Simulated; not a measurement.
# How long does CCSD(T) take for C5H3ClN2O?

C5H3ClN2O (SMILES O=Cc1ncc(Cl)cn1) has 12 atoms, and is taken here as neutral and with spin multiplicity 1. A run at the CCSD(T)/def2-SVP level (145 basis functions) finished in 2.4 min, on 2 threads of an AMD EPYC (Zen 3). Every run below took under five minutes.

Neighbour distances include: C–Cl 1.72 Å, C–O 1.20 Å, C–N 1.33 to 1.34 Å, C–C 1.40 to 1.50 Å. Single points, computed with an electronic-structure code. Each run used 2 threads of an AMD EPYC (Zen 3).

| Method | Basis | Energy (hartree) | Correlation energy (hartree) | Wall time | Notes |
| --- | --- | --- | --- | --- | --- |
| MP2 | def2-TZVPP (332 functions) | −836.04658 | −1.57195 | 51 s | 13 frozen orbitals |
| CCSD(T) | def2-SVP (145 functions) | −835.23973 | −1.35343 | 2.4 min | 13 frozen orbitals |

No ratio is drawn from the two times, since the runs differ in settings.

Another geometry was used too. Neighbour distances include: C–Cl 1.71 Å, C–O 1.20 Å, C–N 1.31 to 1.33 Å, C–C 1.40 to 1.49 Å. Single point, computed with an electronic-structure code. Settings: def2-SVP (145 functions); no search from other starts. r²SCAN-D4 took 14 s on 2 threads of an AMD EPYC (Zen 3). Result: energy −836.58222 hartree, HOMO–LUMO gap 2.96 eV.

The CCSD(T)/def2-SVP run was launched with `dft run input.yaml --threads 2 --pin off --max-ram 5220MiB --events-out events.jsonl --progress --plain --runs-dir runs`.

Times are wall-clock times, each measured once on a host shared with other jobs, which makes it rough. The program was a development build of December 2026, and later builds may differ in speed. Unless noted, its times include a search for a lower state from other starts. The results hold for the settings shown, and need not be converged.
